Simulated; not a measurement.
What PBE and r²SCAN cost for NbNiGaP3

The system is a crystal of composition NbNiGaP3. A run at the r²SCAN level (6 atoms, 12×12×4 k mesh) finished in 72 s, on 1 thread of an Arm Neoverse V2.

Cell: 6 atoms, space group P3m1, edges of 3.344, 3.344 and 9.793 Å, angles of 90°, 90° and 120°, 15.81 Å³ per atom. Single points with forces and stress, computed with an electronic-structure code. Settings: a 12×12×4 k mesh; no spin polarisation. Each run used 1 thread of an Arm Neoverse V2.

Method  Basis        Gap (eV)  Pressure (GPa)  Largest force (eV/Å)  Wall time  Notes
PBE     PAW, 420 eV  none      0.0             0.006                 2.7 min    also bands on a path, DOS, Bader charges, populations and fields on a grid
r²SCAN  PAW, 500 eV  none      −2.0            0.160                 72 s

No ratio is drawn from the two times, since the runs differ in settings.

The r²SCAN run was launched with:
    dft run input.yaml --threads 1 --pin off --max-ram 2560MiB --backend cpu --events-out ev --progress --plain --runs-dir out

Times are wall-clock times, each measured once on a host shared with other jobs, which makes it rough. The times of the program are those of a development build of December 2026. Results belong to these settings; their convergence is not shown here.
